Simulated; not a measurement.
# NaLiF: results and run times by method

NaLiF has 3 atoms, and is taken here as neutral and with spin multiplicity 2. A run at the PBE0-D4/def2-SVPD level (53 basis functions) finished in 7.7 s, on 1 thread of an Arm Neoverse V2.

Neighbour distances: Na–Li 2.42 Å. No bond of normal length joins NaLi and F, which come within 3.28 Å. Single point with forces, run with an electronic-structure code. Settings: def2-SVPD (53 functions); unrestricted. PBE0-D4 took 7.7 s on 1 thread of an Arm Neoverse V2. Result: energy −269.23056 hartree, dipole 16.30 D.

Another geometry was used too. Neighbour distances: Na–Li 3.46 Å. No bond of normal length joins NaLi and F, which come within 3.04 Å. Single point with forces, computed with an electronic-structure code. Settings: def2-SVPD (53 functions); unrestricted. PBE-D4 took 11 s on 1 thread of an Arm Neoverse V1. Result: energy −269.25595 hartree, dipole 11.07 D.

The PBE0-D4 run was launched with `dft run input.yaml --threads 1 --pin off --max-ram 2560MiB --backend cpu --events-out ev --progress --plain --runs-dir out`.

Times are wall-clock times, each measured once on a shared host, where other jobs can slow it. The program was a development build of December 2026, and later builds may differ in speed. Unless noted, its times include a search for a lower state from other starts. The results hold for the settings shown, and need not be converged.
